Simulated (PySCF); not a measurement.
# LiHO2: results and run times by method

LiHO2 has 4 atoms, and is taken here as neutral and with spin multiplicity 1. A run at the PBE0-D3(BJ)/def2-TZVPP level (95 basis functions) took 0.87 s in PySCF, on 1 thread of an Arm Neoverse V2.

Neighbour distances: O–O 1.48 Å, Li–O 1.71 to 1.82 Å, O–H 0.96 Å. Single points, run with PySCF 2.14.0 (with in-house routines). Settings: density fitting. Hardware for each run: 1 thread of an Arm Neoverse V2.
- LDA (ma-def2-TZVP, 94 functions): 1.4 s; energy −157.37978 hartree, HOMO–LUMO gap 2.83 eV, dipole 5.06 D
- OPBE (ma-def2-TZVP, 94 functions): 1.6 s; energy −158.49003 hartree, HOMO–LUMO gap 2.22 eV, dipole 5.13 D
- LC-ωPBE (ma-def2-TZVP, 94 functions): 1.9 s; energy −158.47570 hartree, HOMO–LUMO gap 8.46 eV, dipole 5.27 D
- PBE0-D3(BJ) (def2-TZVPP, 95 functions): 0.87 s; energy −158.39969 hartree, HOMO–LUMO gap 4.73 eV, dipole 5.03 D

No ratio to LDA/ma-def2-TZVP is drawn for LC-ωPBE/ma-def2-TZVP or PBE0-D3(BJ)/def2-TZVPP, because of different settings or a very short run.

Times are wall-clock times, each measured once on a host shared with other jobs, which makes it rough. The results hold for the settings shown, and need not be converged.
